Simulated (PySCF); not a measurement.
# Timings for B2SiN2H8: PBE, B3LYP and more

B2SiN2H8 (SMILES NBBN[SiH3]) has 13 atoms, and is taken here as neutral and with spin multiplicity 1. A run at the B3LYP/6-31G** level (114 basis functions) needed 63 s in PySCF, on 1 thread of an Intel Xeon at 2.7 GHz.

Neighbour distances include: Si–N 1.74 Å, B–N 1.39 to 1.41 Å, B–B 1.67 Å, Si–H 1.46 to 1.47 Å. Single points with forces, computed with PySCF 2.14.0. Each run used 1 thread of an Intel Xeon at 2.7 GHz.

| Method | Basis | Energy (hartree) | HOMO–LUMO gap (eV) | Dipole (D) | Wall time |
| --- | --- | --- | --- | --- | --- |
| PBE | def2-SVP (114 functions) | −452.97846 | 5.22 | 1.98 | 69 s |
| HF | def2-SVP (114 functions) | −451.72781 | 14.48 | 1.62 | 14 s |
| B3LYP | 6-31G** (114 functions) | −453.59834 | 7.20 | 1.81 | 63 s |
| PBE0 | def2-SVP (114 functions) | −453.03977 | 7.56 | 1.89 | 63 s |

At the same numerical settings on the same kind of machine, PBE0/def2-SVP took about as long as PBE/def2-SVP. No ratio to PBE/def2-SVP is drawn for B3LYP/6-31G**, since the runs differ in settings.

The B3LYP/6-31G** run was launched with `OMP_NUM_THREADS=1 python input.py`.

Times are wall-clock times, each measured once on a shared host, where other jobs can slow it. The results hold for the settings shown, and need not be converged.
